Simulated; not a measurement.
# What PBE and CCSD(T) cost for CH6SSi

CH6SSi has 9 atoms, and is taken here as neutral and with spin multiplicity 1. A run at the CCSD(T)/def2-TZVPP level (199 basis functions) took 47 s, on 2 threads of an Arm Neoverse V2. Every run below took under a minute.

Neighbour distances include: Si–S 1.94 Å, Si–C 1.85 Å, Si–H 1.49 Å, C–H 1.09 Å. No bond of normal length joins CH4SSi and H2, which come within 2.97 Å. The geometry need not be a minimum. Single points, run with an electronic-structure code. Each one ran with 2 threads of an Arm Neoverse V2.

| Method | Basis | Energy (hartree) | Correlation energy (hartree) | HOMO–LUMO gap (eV) | Wall time | Notes |
| --- | --- | --- | --- | --- | --- | --- |
| LDA | def2-TZVPP (199 functions) | −726.47283 | – | – | 1.2 s |  |
| PBE-D4 | def2-TZVPP (199 functions) | −729.04839 | – | – | 2.1 s |  |
| B97M-V | def2-TZVPP (199 functions) | −729.25669 | – | – | 9.0 s |  |
| r²SCAN-D4 | def2-TZVPP (199 functions) | −729.34881 | – | – | 4.4 s |  |
| HF | STO-3G (29 functions) | −719.59346 | – | – | 0.10 s |  |
| B3LYP-D4 | def2-TZVPP (199 functions) | −729.48635 | – | – | 2.6 s |  |
| PBE0-D4 | def2-TZVPP (199 functions) | −729.11644 | – | 4.99 | 2.9 s |  |
| ωB97M-V | def2-TZVPP (199 functions) | −729.34714 | – | – | 9.0 s |  |
| PBE-QIDH | def2-TZVPP (199 functions) | −728.93517 | – | – | 5.0 s | 11 frozen orbitals |
| MP2 | def2-QZVPP (377 functions) | −728.40581 | −0.53223 | – | 18 s | 11 frozen orbitals |
| RPA@PBE | def2-TZVPP (199 functions) | −728.69505 | −0.88343 | – | 4.5 s | 11 frozen orbitals |
| CCSD(T) | def2-TZVPP (199 functions) | −728.41602 | −0.56492 | – | 47 s | 11 frozen orbitals |

On like hardware and at like settings, PBE-QIDH/def2-TZVPP took about 2.4 times as long as PBE-D4/def2-TZVPP, RPA@PBE/def2-TZVPP about 2.2 times and CCSD(T)/def2-TZVPP about 23 times. No ratio to PBE-D4/def2-TZVPP is drawn for MP2/def2-QZVPP, since the runs differ in settings.

The CCSD(T)/def2-TZVPP run was launched with `dft run in.yaml --threads 2 --pin off --events-out ev --progress --plain --max-ram 4352MiB`.

Times are wall-clock times, each measured once on a shared host, where other jobs can slow it. The times of the program are those of a development build of December 2026. Unless noted, its times include a search for a lower state from other starts. Results belong to these settings; their convergence is not shown here.
